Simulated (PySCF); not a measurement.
# C5H12N: results and run times by method

C5H12N (SMILES CC[NH+]1CCC1) has 18 atoms, and is taken here with a charge of +1 and with spin multiplicity 1. An NMR calculation at the PBE0/pcSseg-1 level (162 basis functions) took 23 s in PySCF, on 1 thread of an Intel Xeon Platinum 8375C (Ice Lake). Every run below took under a minute.

Neighbour distances: C–N 1.48 to 1.50 Å, C–C 1.52 to 1.53 Å, N–H 1.02 Å, C–H 1.09 Å. NMR calculations with field gradients, computed with PySCF 2.14.0 (with in-house routines). Settings: pcSseg-1 (162 functions); density fitting.
- PBE: 43 s on 1 thread of an Arm Neoverse N1; mean C shielding 141.4 ppm, mean H shielding 28.37 ppm, HOMO–LUMO gap 8.10 eV
- PBE0: 23 s on 1 thread of an Intel Xeon Platinum 8375C (Ice Lake); mean C shielding 146.9 ppm, mean H shielding 28.46 ppm, HOMO–LUMO gap 10.52 eV

No cost ratio is given, since the runs differ in hardware and settings.

Each time is the wall time of a single run on a shared host, where other jobs can slow it. The results hold for the settings shown, and need not be converged.
